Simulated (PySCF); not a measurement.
# C6H7FO: results and run times by method

C6H7FO (SMILES C=CCCC(F)=C=O) has 15 atoms, and is taken here as neutral and with spin multiplicity 1. An NMR calculation at the PBE0/pcSseg-1 level (171 basis functions) took 28 s in PySCF, on 1 thread of an Arm Neoverse V1.

Neighbour distances: C–F 1.37 Å, C–O 1.17 Å, C–C 1.30 to 1.54 Å, C–H 1.08 to 1.09 Å. NMR calculations with field gradients, computed with PySCF 2.14.0 (with in-house routines). Settings: density fitting. Each run used 1 thread of an Arm Neoverse V1.
- PBE0 (pcSseg-1, 171 functions; also a triplet excitation and fields on a grid): 28 s; mean C shielding 67.6 ppm, mean H shielding 27.82 ppm, HOMO–LUMO gap 4.72 eV
- ωB97X (aug-cc-pVDZ, 247 functions; continuum solvent, benzene): 49 s; mean C shielding 86.3 ppm, mean H shielding 27.94 ppm, HOMO–LUMO gap 9.36 eV

No cost ratio is given, since the runs differ in settings.

Times are wall-clock times, each measured once on a shared host, where other jobs can slow it. Results belong to these settings; their convergence is not shown here.
